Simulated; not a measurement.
# Timings for CHF2SeSi: HF and r²SCAN

CHF2SeSi (SMILES FC1[Se][Si]1F) has 6 atoms, and is taken here as neutral and with spin multiplicity 2. A run at the r²SCAN-D4/def2-SVP level (97 basis functions) finished in 3.3 s, on 2 threads of an Intel Xeon Platinum 8259CL (Cascade Lake). Every run below took under ten seconds.

Neighbour distances include: Si–Se 2.31 Å, C–Se 2.07 Å, Si–F 1.62 Å, Si–C 1.90 Å. Single points, computed with an electronic-structure code. Settings: unrestricted. Hardware for each run: 2 threads of an Intel Xeon Platinum 8259CL (Cascade Lake).

| Method | Basis | Energy (hartree) | Wall time | Notes |
| --- | --- | --- | --- | --- |
| r²SCAN-D4 | def2-SVP (97 functions) | −2928.73450 | 3.3 s | no search from other starts |
| HF | STO-3G (43 functions) | −2893.18492 | 1.3 s |  |

No ratio is drawn from the two times, since the runs differ in settings.

The r²SCAN-D4/def2-SVP run was launched with `dft run input.yaml --threads 2 --pin off --max-ram 4350MiB --events-out events.jsonl --progress --plain --runs-dir runs`.

Times are wall-clock times, each measured once on a shared host, where other jobs can slow it. The program was a development build of December 2026, and later builds may differ in speed. Unless noted, its times include a search for a lower state from other starts. The results hold for the settings shown, and need not be converged.
